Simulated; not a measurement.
# CH6FNO2Si: results and run times by method

CH6FNO2Si (SMILES NC(O)(F)O[SiH3]) has 12 atoms, and is taken here as neutral and with spin multiplicity 1. A run at the CCSD(T)/def2-TZVPP level (281 basis functions) finished in 8.2 min, on 4 threads of an Arm Neoverse V1. Every run below took under ten minutes.

Neighbour distances include: Si–O 1.67 Å, C–F 1.38 Å, C–O 1.37 Å, C–N 1.42 Å. Single points, computed with an electronic-structure code. Each one ran with 4 threads of an Arm Neoverse V1.

| Method | Basis | Energy (hartree) | Correlation energy (hartree) | HOMO–LUMO gap (eV) | Dipole (D) | Wall time | Notes |
| --- | --- | --- | --- | --- | --- | --- | --- |
| PBE-D4 | def2-TZVPP (281 functions) | −635.94964 | – | 6.08 | 1.54 | 4.5 s | also forces |
| r²SCAN-D4 | def2-TZVPP (281 functions) | −636.27529 | – | 6.95 | 1.58 | 8.0 s | also forces |
| B3LYP-D4 | def2-TZVPP (281 functions) | −636.50176 | – | 8.03 | 1.55 | 7.5 s | also forces |
| PBE0-D4 | def2-TZVPP (281 functions) | −635.98512 | – | 8.55 | – | 4.2 s |  |
| ωB97X-V | def2-TZVPP (281 functions) | −636.31003 | – | 13.04 | – | 11 s |  |
| B2PLYP | def2-TZVPP (281 functions) | −636.11756 | – | – | – | 8.0 s | 10 frozen orbitals |
| MP2 | def2-QZVPP (535 functions) | −635.47484 | −1.31940 | – | – | 43 s | 10 frozen orbitals |
| CCSD(T) | def2-TZVPP (281 functions) | −635.42823 | −1.29765 | – | – | 8.2 min | 10 frozen orbitals |

On like hardware and at like settings, r²SCAN-D4/def2-TZVPP took about 1.8 times as long as PBE-D4/def2-TZVPP, and B3LYP-D4/def2-TZVPP about 1.7 times. No ratio to PBE-D4/def2-TZVPP is drawn for the other higher levels, since the runs differ in settings.

The CCSD(T)/def2-TZVPP run was launched with `dft run in.yaml --threads 4 --pin off --events-out ev --progress --plain --max-ram 10444MiB`.

Times are wall-clock times, each measured once on a host shared with other jobs, which makes it rough. The times of the program are those of a development build of December 2026. Unless noted, its times include a search for a lower state from other starts. The results hold for the settings shown, and need not be converged.
